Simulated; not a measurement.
# CsCuO2: results and run times by method

The system is a crystal of composition CsCuO2. A relaxation of cell and atoms at the r²SCAN level (8 atoms, 6×6×6 k mesh) finished in 5.1 min, on 1 thread of an Arm Neoverse V2. Every run below took under ten minutes.

Starting cell: 8 atoms, space group Cmcm, edges of 6.685, 6.685 and 5.509 Å, angles of 90°, 90° and 132.3°, 22.77 Å³ per atom. Relaxations of cell and atoms, computed with an electronic-structure code. Settings: a 6×6×6 k mesh; no spin polarisation.

| Method | Basis | Relaxed volume (Å³/atom) | Gap (eV) | Wall time | Hardware |
| --- | --- | --- | --- | --- | --- |
| PBE | PAW, 420 eV | 22.89 | 0.95 | 52 s | 1 thread, Intel Xeon 6975P-C (Granite Rapids) |
| r²SCAN | PAW, 500 eV | 21.94 | 1.36 | 5.1 min | 1 thread, Arm Neoverse V2 |

No ratio is drawn from the two times, since the runs differ in hardware and settings.

The r²SCAN run was launched with `dft run input.yaml --threads 1 --pin off --max-ram 2560MiB --backend cpu --events-out ev --progress --plain --runs-dir out`.

Each time is the wall time of a single run on a shared host, where other jobs can slow it. The times of the program are those of a development build of December 2026. Gaps are read on the k mesh, which can miss the band edges. The results hold for the settings shown, and need not be converged.
